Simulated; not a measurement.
# How long does CCSD(T) take for Sn2?

Sn2 has 2 atoms, and is taken here with a charge of +1 and with spin multiplicity 4, which need not be its ground state. A run at the CCSD(T)/def2-QZVPP level (156 basis functions) needed 35 s, on 2 threads of an Intel Xeon Platinum 8488C (Sapphire Rapids).

Neighbour distances: Sn–Sn 2.78 Å. Single points, computed with an electronic-structure code. Settings: unrestricted; core potential. Each run used 2 threads of an Intel Xeon Platinum 8488C (Sapphire Rapids).

| Method | Basis | Energy (hartree) | Correlation energy (hartree) | Wall time | Notes |
| --- | --- | --- | --- | --- | --- |
| LDA | def2-TZVPP | −427.66217 | – | 0.59 s |  |
| PBE-D4 | def2-TZVPP | −428.34612 | – | 0.97 s |  |
| r²SCAN-D4 | def2-TZVPP | −428.50093 | – | 1.7 s |  |
| B3LYP-D4 | def2-TZVPP | −428.49082 | – | 1.5 s |  |
| PBE0-D4 | def2-SVP (52 functions) | −428.34284 | – | 0.79 s |  |
| ωB97M-V | def2-TZVPP | −428.23575 | – | 12 s |  |
| B2PLYP | def2-TZVPP | −427.92506 | – | 2.7 s | 8 frozen orbitals |
| CCSD(T) | def2-TZVPP | −427.04519 | −0.55643 | 13 s | 8 frozen orbitals |
| CCSD(T) | def2-QZVPP (156 functions) | −427.41818 | −0.92739 | 35 s | 8 frozen orbitals |

No ratio to PBE-D4/def2-TZVPP is drawn for the higher levels, because of different settings or searches for a lower state.

The CCSD(T)/def2-QZVPP run was launched with `dft run input.yaml --threads 2 --pin off --max-ram 5120MiB --backend cpu --events-out ev --progress --plain --runs-dir out`.

Each time is the wall time of a single run on a shared host, where other jobs can slow it. The program was a development build of December 2026, and later builds may differ in speed. Unless noted, its times include a search for a lower state from other starts. The results hold for the settings shown, and need not be converged.
